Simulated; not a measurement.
# C2H6B2F4: results and run times by method

C2H6B2F4 has 14 atoms, and is taken here with a charge of +1 and with spin multiplicity 2. A run at the PBE0/def2-SVPD level (220 basis functions) finished in 23 s, on 2 threads of an Arm Neoverse V1. Every run below took under a minute.

Neighbour distances: B–F 1.33 to 1.56 Å, B–C 1.56 Å, C–H 1.09 Å. Single point, run with an electronic-structure code. Settings: ANO-RCC-VTZP (324 functions); unrestricted; no search from other starts; density fitting. B97 took 16 s on 4 threads of an Arm Neoverse V2. Result: energy −529.18712 hartree.

Another geometry was used too. Neighbour distances: B–F 1.33 to 1.57 Å, B–C 1.56 Å, C–H 1.10 Å. Single point, run with an electronic-structure code. Settings: def2-SVPD (220 functions); unrestricted. PBE0 took 23 s on 2 threads of an Arm Neoverse V1. Result: energy −527.79098 hartree.

The PBE0/def2-SVPD run was launched with `dft run input.yaml --threads 2 --pin off --max-ram 6090MiB --events-out events.jsonl --progress --plain --runs-dir runs`.

Times are wall-clock times, each measured once on a host shared with other jobs, which makes it rough. The program was a development build of December 2026, and later builds may differ in speed. Unless noted, its times include a search for a lower state from other starts. Results belong to these settings; their convergence is not shown here.
